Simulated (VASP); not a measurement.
# Timings for LiTi2O4: PBE, r²SCAN and more

The system is a crystal of composition LiTi2O4. A relaxation of cell and atoms at the r²SCAN level (14 atoms, 7×7×7 k mesh) needed 2.4 h in VASP, with 1 MPI rank on an Intel Xeon.

Starting cell: 14 atoms, space group Fd-3m, edges of 5.933 Å, angles of 60°, 10.55 Å³ per atom. Relaxations of cell and atoms, computed with VASP 6.6.1.

| Method | Basis | k mesh | Relaxed volume (Å³/atom) | Gap (eV) | Net moment (μB) | Wall time | Hardware | Notes |
| --- | --- | --- | --- | --- | --- | --- | --- | --- |
| PBE+U | PAW (Li_sv, O, Ti_sv), 750 eV | 4×4×4 | 11.23 | 0.09 | 1.99 | 8.0 min | 4 MPI ranks, Intel Xeon Platinum 8559C (Emerald Rapids) | U = 4 eV on Ti; spin-polarised; also populations |
| PBEsol | PAW (Li_sv, O, Ti_sv), 750 eV | 6×6×6 | 10.42 | none | – | 21 min | 1 MPI rank, AMD EPYC (Zen 5) | no spin polarisation |
| r²SCAN | PAW (Li_sv, O, Ti_sv), 830 eV | 7×7×7 | 10.58 | none | – | 2.4 h | 1 MPI rank, Intel Xeon | no spin polarisation |

No ratio to PBE+U is drawn for r²SCAN, since the runs differ in hardware and settings. The time of r²SCAN includes a first relaxation with PBE, which took 31 min.

Each step of the r²SCAN run was launched with `mpirun -np 1 vasp_std > vasp.out`.

Each time is the wall time of a single run on a shared host, where other jobs can slow it. Gaps are read on the k mesh, which can miss the band edges. The results hold for the settings shown, and need not be converged.
